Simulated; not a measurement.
The cost of calculations on CH3BrGaO

CH3BrGaO (SMILES C[O][Ga][Br]) has 7 atoms, and is taken here as neutral and with spin multiplicity 4, which need not be its ground state. A run at the CCSD(T)/def2-SVP level (107 basis functions) finished in 8.0 min, on 1 thread of an Arm Neoverse V2.

Neighbour distances: Ga–Br 2.32 Å, Ga–O 1.79 Å, C–O 1.41 Å, C–H 1.09 to 1.10 Å. Single points, run with an electronic-structure code. Settings: unrestricted. Each one ran with 1 thread of an Arm Neoverse V2.

Method   Basis                     Energy (hartree)  Correlation energy (hartree)  Wall time  Notes
PBE      def2-SVP (107 functions)  −4612.55453       –                             35 s
revPBE   def2-SVP (107 functions)  −4612.97078       –                             35 s
HF       def2-SVP (107 functions)  −4609.39281       –                             41 s
B3LYP    6-31G* (106 functions)    −4613.50561       –                             44 s
MP2      def2-SVP (107 functions)  −4610.08657       −0.69376                      45 s       20 frozen orbitals
CCSD(T)  def2-SVP (107 functions)  −4610.13087       −0.73806                      8.0 min    20 frozen orbitals

No ratio to PBE/def2-SVP is drawn for B3LYP/6-31G*, MP2/def2-SVP or CCSD(T)/def2-SVP, since the runs differ in settings. MP2/def2-SVP gives 94 % of the correlation energy of CCSD(T)/def2-SVP.

The CCSD(T)/def2-SVP run was launched with:
    dft run job.yaml --threads 1 --pin off --max-ram 2610MiB --events-out events.jsonl --progress --plain --runs-dir runs

Times are wall-clock times, each measured once on a shared host, where other jobs can slow it. The program was a development build of December 2026, and later builds may differ in speed. Unless noted, its times include a search for a lower state from other starts. The results hold for the settings shown, and need not be converged.
